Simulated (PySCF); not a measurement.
# C4H7F3Si: results and run times by method

C4H7F3Si (SMILES FC(F)(F)CC=C[SiH3]) has 15 atoms, and is taken here as neutral and with spin multiplicity 1. A TDDFT calculation at the B3LYP/def2-SVPD level (229 basis functions) finished in 35 s in PySCF, on 1 thread of an Intel Xeon Platinum 8581C (Emerald Rapids). Every run below took under a minute.

Neighbour distances include: Si–C 1.89 Å, C–F 1.34 Å, C–C 1.33 to 1.52 Å, Si–H 1.46 to 1.47 Å. TDDFT calculation with polarisability and fields on a grid, run with PySCF 2.14.0 (with in-house routines). Settings: def2-SVPD (229 functions); density fitting; continuum solvent, acetonitrile. B3LYP (6 singlets) took 35 s on 1 thread of an Intel Xeon Platinum 8581C (Emerald Rapids). Result: lowest singlet excitation 6.53 eV, HOMO–LUMO gap 6.81 eV.

The geometry is the same as above. NMR calculation, computed with PySCF 2.14.0 (with in-house routines). Settings: def2-SVP (151 functions); density fitting. BP86 took 18 s on 1 thread of an Intel Xeon Platinum 8581C (Emerald Rapids). Result: mean C shielding 83.0 ppm, mean H shielding 27.32 ppm, HOMO–LUMO gap 5.20 eV.

Each time is the wall time of a single run on a host shared with other jobs, which makes it rough. The results hold for the settings shown, and need not be converged.
